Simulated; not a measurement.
# CH3FS at 2 levels of theory: results, times and hardware

CH3FS has 6 atoms, and is taken here with a charge of +1 and with spin multiplicity 2. A run at the r²SCAN-D4/def2-SVP level (61 basis functions) needed 2.9 s, on 1 thread of an Arm Neoverse V1. Every run below took under ten seconds.

Neighbour distances: C–S 1.58 Å, F–H 0.94 Å, C–H 1.09 Å. No bond of normal length joins CH2S and HF, which come within 2.58 Å. Single points, computed with an electronic-structure code. Settings: unrestricted. Each one ran with 1 thread of an Arm Neoverse V1.
- r²SCAN-D4 (def2-SVP, 61 functions; no search from other starts): 2.9 s; energy −537.24388 hartree
- HF (STO-3G, 22 functions): 0.18 s; energy −530.06518 hartree

No cost ratio is given, since the runs differ in settings. ⟨S²⟩ of the unrestricted determinant reaches 1.18, against 0.75 for a pure spin state.

The r²SCAN-D4/def2-SVP run was launched with `dft run input.yaml --threads 1 --pin off --max-ram 2610MiB --events-out events.jsonl --progress --plain --runs-dir runs`.

Times are wall-clock times, each measured once on a host shared with other jobs, which makes it rough. The times of the program are those of a development build of December 2026. Unless noted, its times include a search for a lower state from other starts. The results hold for the settings shown, and need not be converged.
